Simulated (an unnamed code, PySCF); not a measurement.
# C5H6N2Se at 3 levels of theory: results, times and hardware

C5H6N2Se (SMILES CN=Cc1ncc[se]1) has 14 atoms, and is taken here as neutral and with spin multiplicity 1.

Neighbour distances: C–Se 1.85 to 1.93 Å, C–N 1.26 to 1.43 Å, C–C 1.37 to 1.45 Å, C–H 1.07 to 1.09 Å. Single points, run with the unnamed code. Hardware for each run: 4 threads of an Arm Neoverse V1.
- r²SCAN-D4 (def2-SVP, 160 functions; no search from other starts): 2.5 s; energy −2704.46596 hartree
- HF (STO-3G, 59 functions): 0.32 s; energy −2671.48145 hartree

Neighbour distances: C–Se 1.85 to 1.93 Å, C–N 1.26 to 1.43 Å, C–C 1.37 to 1.45 Å, C–H 1.07 to 1.09 Å. TDDFT calculation with polarisability, computed with PySCF 2.14.0 (with in-house routines). Settings: def2-SVPD (229 functions); density fitting; PBE0 (6 singlets and 2 triplets). Result: lowest singlet excitation 3.41 eV, HOMO–LUMO gap 4.88 eV.

The r²SCAN-D4/def2-SVP run was launched with `dft run input.yaml --threads 4 --pin off --max-ram 7830MiB --events-out events.jsonl --progress --plain --runs-dir runs`.

Each time is the wall time of a single run on a host shared with other jobs, which makes it rough. The times of the unnamed code are those of a development build of December 2026. Unless noted, its times include a search for a lower state from other starts. The results hold for the settings shown, and need not be converged.
